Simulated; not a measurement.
# Pt2S3 at 8 levels of theory: results, times and hardware

Pt2S3 has 5 atoms, and is taken here as neutral and with spin multiplicity 1. A run at the CCSD(T)/def2-TZVP level (191 basis functions) finished in 1.7 min, on 4 threads of an Intel Xeon 6975P-C (Granite Rapids), building on an earlier run.

Neighbour distances: Pt–Pt 2.43 Å, Pt–S 2.10 to 2.13 Å. Single points, run with an electronic-structure code. Settings: def2-TZVP (191 functions); no search from other starts; core potential; started from an earlier run. Each one ran with 4 threads of an Intel Xeon 6975P-C (Granite Rapids).

| Method | Energy (hartree) | Correlation energy (hartree) | HOMO–LUMO gap (eV) | Dipole (D) | Wall time | Notes |
| --- | --- | --- | --- | --- | --- | --- |
| PBE-D4 | −1432.96906 | – | 0.12 | 0.62 | 1.4 s | also forces |
| r²SCAN-D4 | −1433.38047 | – | 0.17 | – | 2.9 s |  |
| CAM-B3LYP-D4 | −1433.19600 | – | 3.01 | – | 6.5 s |  |
| PBE0-D4 | −1432.87517 | – | 1.25 | – | 3.0 s |  |
| r²SCAN0-D4 | −1433.16913 | – | 1.28 | – | 3.9 s |  |
| PBE-QIDH | −1432.25182 | – | – | – | 4.4 s | 15 frozen orbitals |
| RPA@PBE | −1431.35830 | −2.18719 | – | – | 7.5 s | 15 frozen orbitals |
| CCSD(T) | −1430.88779 | −1.58682 | – | – | 1.7 min | 15 frozen orbitals |

No ratio to PBE-D4 is drawn for the higher levels, since the runs differ in settings. The T1 diagnostic reaches 0.066, so coupled cluster is less dependable here than usual.

The CCSD(T) run was launched with `dft run in.yaml --threads 4 --pin off --events-out ev --progress --plain --max-ram 4787MiB`.

Each time is the wall time of a single run on a host shared with other jobs, which makes it rough. The program was a development build of December 2026, and later builds may differ in speed. Results belong to these settings; their convergence is not shown here.
